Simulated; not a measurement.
# What MP2 and CCSD(T) cost for InSnSiNH4

InSnSiNH4 has 8 atoms, and is taken here as neutral and with spin multiplicity 1. A run at the CCSD(T)/def2-SVP level (104 basis functions) finished in 14 s, on 2 threads of an Arm Neoverse V1. Every run below took under a minute.

Neighbour distances include: In–Sn 3.42 Å, Sn–Si 2.59 Å, Sn–N 2.40 Å, In–N 2.28 Å. Single points, computed with an electronic-structure code. Settings: core potential. Each one ran with 2 threads of an Arm Neoverse V1.

| Method | Basis | Energy (hartree) | Correlation energy (hartree) | Wall time | Notes |
| --- | --- | --- | --- | --- | --- |
| MP2 | def2-TZVPP (229 functions) | −749.27665 | −0.94088 | 8.7 s | 14 frozen orbitals |
| CCSD(T) | def2-SVP (104 functions) | −748.66971 | −0.51521 | 14 s | 14 frozen orbitals |

No ratio is drawn from the two times, since the runs differ in settings.

The CCSD(T)/def2-SVP run was launched with `dft run input.yaml --threads 2 --pin off --max-ram 4350MiB --events-out events.jsonl --progress --plain --runs-dir runs`.

Times are wall-clock times, each measured once on a shared host, where other jobs can slow it. The program was a development build of December 2026, and later builds may differ in speed. Unless noted, its times include a search for a lower state from other starts. The results hold for the settings shown, and need not be converged.
